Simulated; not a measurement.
# Timings for MgCl2: PBE, HSE06 and more

The system is a crystal of composition MgCl2. A run at the HSE06 level (6 atoms, 6×6×2 k mesh) took 23 s, on 4 threads of an Arm Neoverse V1. Every run below took under five minutes.

Cell: 6 atoms, space group P6_3/mmc, edges of 3.512, 3.512 and 12.403 Å, angles of 90°, 90° and 120°, 22.08 Å³ per atom. Single points with forces and stress, run with an electronic-structure code. Settings: no spin polarisation.
- PBE (plane waves to 420 eV with PAW; 6×6×2 mesh): 1.1 s on 4 threads of an Arm Neoverse V1; gap 4.58 eV, pressure 1.9 GPa, largest force 0.040 eV/Å
- r²SCAN (plane waves to 500 eV with PAW; 12×12×2 mesh; also bands on a path): 12 s on 2 threads of an Arm Neoverse V1; gap 5.34 eV, pressure 0.7 GPa, largest force 0.028 eV/Å
- HSE06 (plane waves to 420 eV with PAW; 6×6×2 mesh): 23 s on 4 threads of an Arm Neoverse V1; gap 5.91 eV, pressure 0.7 GPa, largest force 0.124 eV/Å

With matching settings and hardware, HSE06 took about 21 times as long as PBE. No ratio to PBE is drawn for r²SCAN, since the runs differ in hardware and settings. From PBE to HSE06 the gap goes from 4.58 to 5.91 eV.

Starting cell: 6 atoms, space group P6_3/mmc, edges of 3.507, 3.507 and 13.371 Å, angles of 90°, 90° and 120°, 23.74 Å³ per atom. Relaxation of cell and atoms, run with an electronic-structure code. Settings: plane waves to 500 eV with PAW; a 12×12×2 k mesh; no spin polarisation. r²SCAN+rVV10 took 2.8 min on 2 threads of an Intel Xeon at 2.5 GHz (Skylake/Cascade Lake). Result: relaxed volume 22.06 Å³/atom, gap 5.28 eV.

The HSE06 run was launched with `dft run input.yaml --threads 4 --pin off --max-ram 4608MiB --backend cpu --events-out ev --progress --plain --runs-dir out`.

Times are wall-clock times, each measured once on a shared host, where other jobs can slow it. The times of the program are those of a development build of December 2026. Gaps are read on the k mesh, which can miss the band edges. The results hold for the settings shown, and need not be converged.
